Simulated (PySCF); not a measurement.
# C5H7O2: results and run times by method

C5H7O2 (SMILES O=CC1[CH]OCC1) has 14 atoms, and is taken here as neutral and with spin multiplicity 2. A run at the M06-2X/def2-TZVP level (259 basis functions) took 84 s in PySCF, on 1 thread of an Arm Neoverse V1. Every run below took under five minutes.

Neighbour distances: C–O 1.20 to 1.42 Å, C–C 1.49 to 1.54 Å, C–H 1.09 to 1.12 Å. Single points, run with PySCF 2.14.0 (with in-house routines). Settings: unrestricted; density fitting. Hardware for each run: 1 thread of an Arm Neoverse V1.

| Method | Basis | Energy (hartree) | Dipole (D) | Wall time |
| --- | --- | --- | --- | --- |
| LDA | aug-cc-pVDZ (224 functions) | −342.28742 | 3.54 | 33 s |
| M06-2X | def2-TZVP (259 functions) | −345.09776 | 3.20 | 84 s |

No ratio is drawn from the two times, since the runs differ in settings.

Each time is the wall time of a single run on a shared host, where other jobs can slow it. Results belong to these settings; their convergence is not shown here.
